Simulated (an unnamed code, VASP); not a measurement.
# The cost of calculations on C

The system is a crystal of composition C. A run at the G₀W₀@PBE level (4 atoms, 6×6×4 k mesh) needed 47 s in the unnamed code, on 4 threads of an Arm Neoverse N1.

Cell: 4 atoms, space group P6_3/mmc, edges of 2.503, 2.503 and 4.169 Å, angles of 90°, 90° and 120°, 5.66 Å³ per atom. Single points, computed with the unnamed code. Settings: no spin polarisation.

| Method | Basis | k mesh | Gap (eV) | Pressure (GPa) | Largest force (eV/Å) | Correlation energy (eV/atom) | Wall time | Hardware | Notes |
| --- | --- | --- | --- | --- | --- | --- | --- | --- | --- |
| PBE | PAW, 420 eV | 12×12×6 | 3.32 | 4.2 | 0.012 | – | 1.1 s | 4 threads, Arm Neoverse N1 | also forces, stress and bands on a path |
| r²SCAN | PAW, 500 eV | 12×12×6 | 3.60 | 0.0 | 0.001 | – | 1.9 s | 4 threads, Arm Neoverse N1 | also forces, stress and bands on a path |
| HF | PAW, 420 eV | 9×9×4 | 11.50 | −3.8 | 0.053 | – | 27 s | 4 threads, Arm Neoverse N1 | also forces, stress and bands on a path |
| HSE06 | PAW, 420 eV | 9×9×4 | 4.38 | −5.7 | 0.008 | – | 25 s | 4 threads, Arm Neoverse N1 | also forces, stress and bands on a path |
| PBE0 | PAW, 420 eV | 9×9×4 | 5.13 | −5.8 | 0.005 | – | 25 s | 4 threads, Arm Neoverse N1 | also forces, stress, bands on a path and fields on a grid |
| RPA@PBE | norm-conserving potentials, 1116 eV | 6×6×4 | – | – | – | −7.211 | 3.0 min | 1 × NVIDIA H100 + 2 threads, AMD EPYC 7R13 (Zen 3) | response to 338 eV, extrapolated |
| G₀W₀@PBE | PAW, 420 eV | 6×6×4 | 4.57 | – | – | – | 47 s | 4 threads, Arm Neoverse N1 | 167 empty bands; screening to 220 eV; contour deformation |

At the same numerical settings on the same kind of machine, HSE06 took about 0.90 times as long as HF. A ratio under one can come from fewer iterations or a quieter host. No ratio to HF is drawn for PBE0, RPA@PBE or G₀W₀@PBE, since the runs differ in hardware or settings. The 4.57 eV of G₀W₀@PBE is a quasiparticle gap; its starting point has 3.32 eV.

Starting cell: 4 atoms, space group P6_3/mmc, edges of 2.510, 2.510 and 4.160 Å, angles of 90°, 90° and 120°, 5.67 Å³ per atom. Relaxations of cell and atoms, computed with VASP 6.6.1. Settings: plane waves to 600 eV with PAW (C); no spin polarisation.

| Method | k mesh | Relaxed volume (Å³/atom) | Gap (eV) |
| --- | --- | --- | --- |
| PBE | 12×12×8 | 5.71 | 3.34 |
| r²SCAN | 12×12×8 | 5.66 | 3.56 |
| HSE06 | 8×8×5 | 5.59 | 4.72 |

From PBE to r²SCAN the gap goes from 3.34 to 3.56 eV.

Another cell: 8 atoms, space group P6_3/mmc, edges of 2.522, 2.522 and 8.237 Å, angles of 90°, 90° and 120°, 5.67 Å³ per atom. Single points, computed with the unnamed code. Settings: plane waves to 420 eV with PAW; no spin polarisation.

| Method | k mesh | Gap (eV) | Pressure (GPa) | Largest force (eV/Å) | Wall time | Hardware | Notes |
| --- | --- | --- | --- | --- | --- | --- | --- |
| PBE | 5×5×2 | 4.42 | 2.4 | 0.346 | 0.51 s | 2 threads, Arm Neoverse V1 | also forces and stress |
| PBE0 | 8×8×2 | 6.36 | −7.8 | 0.332 | 38 s | 1 × NVIDIA H100 + 2 threads, AMD EPYC 7R13 (Zen 3) | also forces, stress and bands on a path |
| G₀W₀@PBE | 6×6×2 | 5.70 | – | – | 8.1 s | 1 × NVIDIA H100 + 2 threads, AMD EPYC 7R13 (Zen 3) | 228 empty bands; screening to 170 eV; contour deformation |

No ratio to PBE is drawn for PBE0 or G₀W₀@PBE, since the runs differ in hardware and settings. The 5.70 eV of G₀W₀@PBE is a quasiparticle gap; its starting point has 4.47 eV.

The G₀W₀@PBE (CPU) run was launched with `dft run input.yaml --threads 4 --pin off --max-ram 7372MiB --backend cpu --events-out ev --progress --plain --runs-dir out`.

Each time is the wall time of a single run on a host shared with other jobs, which makes it rough. Other jobs may have used the GPU too. The unnamed code was a development build of December 2026, and later builds may differ in speed. Gaps are read on the k mesh, which can miss the band edges. Results belong to these settings; their convergence is not shown here.
